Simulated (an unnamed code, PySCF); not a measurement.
GaHF: results and run times by method

GaHF (SMILES [F][GaH]) has 3 atoms, and is taken here as neutral and with spin multiplicity 4, which need not be its ground state. A run at the CCSD(T)/def2-TZVPP level (93 basis functions) needed 52 s in the unnamed code, on 1 thread of an Arm Neoverse V1. Every run below took under five minutes.

Neighbour distances: Ga–F 1.77 Å, Ga–H 1.61 Å. Single points, run with the unnamed code. Settings: unrestricted.

Method    Basis                      Energy (hartree)  Correlation energy (hartree)  Wall time  Hardware                   Notes
PBE       def2-TZVPP (93 functions)  −2024.73944       –                             13 s       1 thread, Arm Neoverse V1
revPBE    def2-TZVPP (93 functions)  −2024.95542       –                             13 s       1 thread, Arm Neoverse V1
r²SCAN    def2-TZVPP (93 functions)  −2025.07839       –                             51 s       1 thread, Arm Neoverse V1
HF        def2-TZVPP (93 functions)  −2023.13198       –                             12 s       1 thread, Arm Neoverse V1
B3LYP     def2-TZVPP (93 functions)  −2025.16988       –                             13 s       1 thread, Arm Neoverse V1
PBE0      def2-TZVPP (93 functions)  −2024.77283       –                             12 s       1 thread, Arm Neoverse V1
ωB97M-V   def2-TZVPP (93 functions)  −2024.97815       –                             76 s       1 thread, Arm Neoverse V1
B2PLYP    def2-TZVPP (93 functions)  −2024.69847       –                             13 s       1 thread, Arm Neoverse V1  10 frozen orbitals
MP2       def2-TZVPP (93 functions)  −2023.56516       −0.43318                      23 s       1 thread, Arm Neoverse V1  10 frozen orbitals
RPA@PBE   def2-TZVPP (93 functions)  −2023.77260       −0.70248                      23 s       1 thread, Arm Neoverse V1  10 frozen orbitals
CCSD(T)   def2-TZVPP (93 functions)  −2023.57830       −0.44631                      52 s       1 thread, Arm Neoverse V1  10 frozen orbitals
CCSDT     STO-3G (24 functions)      −1999.60692       −0.06650                      8.7 s      1 thread, Arm Neoverse N1  10 frozen orbitals
CCSDT(Q)  STO-3G (24 functions)      −1999.60730       −0.06689                      9.9 s      1 thread, Arm Neoverse N1  10 frozen orbitals
full CI   STO-3G (24 functions)      −1999.60708       –                             7.5 s      1 thread, Arm Neoverse N1  10 frozen orbitals

No ratio to PBE/def2-TZVPP is drawn for the higher levels, because of different hardware or settings or searches for a lower state. MP2/def2-TZVPP gives 97 % of the correlation energy of CCSD(T)/def2-TZVPP.

The geometry is the same as above. Single points, computed with PySCF 2.14.0. Settings: STO-3G (24 functions); unrestricted. Each one ran with 1 thread of an Arm Neoverse V2.

Method  Energy (hartree)  Correlation energy (hartree)  Dipole (D)  Notes
r²SCAN  −2001.18620       –                             0.39
PBE0    −2000.85133       –                             0.37
B2PLYP  −2000.71545       –                             –           10 frozen orbitals
MP2     −1999.58029       −0.04264                      –           10 frozen orbitals
CISD    −1999.59788       −0.06023                      –           10 frozen orbitals

The CCSD(T)/def2-TZVPP run was launched with:
    dft run input.yaml --threads 1 --pin off --max-ram 2610MiB --events-out events.jsonl --progress --plain --runs-dir runs

Each time is the wall time of a single run on a host shared with other jobs, which makes it rough. The times of the unnamed code are those of a development build of December 2026. Unless noted, its times include a search for a lower state from other starts. The results hold for the settings shown, and need not be converged.
